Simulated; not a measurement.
# How long does r²SCANh take for CH5AlSSi?

CH5AlSSi has 9 atoms, and is taken here with a charge of +1 and with spin multiplicity 2. A run at the r²SCANh/aug-cc-pVDZ level (149 basis functions) finished in 35 s, on 2 threads of an AMD EPYC 7B13 (Zen 3). Every run below took under a minute.

Neighbour distances include: Al–S 2.41 Å, Al–Si 2.44 Å, C–S 1.63 Å, Al–C 1.96 Å. Single points, run with an electronic-structure code. Settings: unrestricted. Each one ran with 2 threads of an AMD EPYC 7B13 (Zen 3).

| Method | Basis | Energy (hartree) | Wall time | Notes |
| --- | --- | --- | --- | --- |
| B3LYP5 | def2-mTZVPP (120 functions) | −970.73862 | 10 s |  |
| r²SCANh | aug-cc-pVDZ (149 functions) | −970.74031 | 35 s | also forces |

No cost ratio is given, since the runs differ in settings.

The r²SCANh/aug-cc-pVDZ run was launched with `dft run in.yaml --threads 2 --pin off --events-out ev --progress --plain --max-ram 4352MiB`.

Each time is the wall time of a single run on a shared host, where other jobs can slow it. The program was a development build of December 2026, and later builds may differ in speed. Unless noted, its times include a search for a lower state from other starts. Results belong to these settings; their convergence is not shown here.
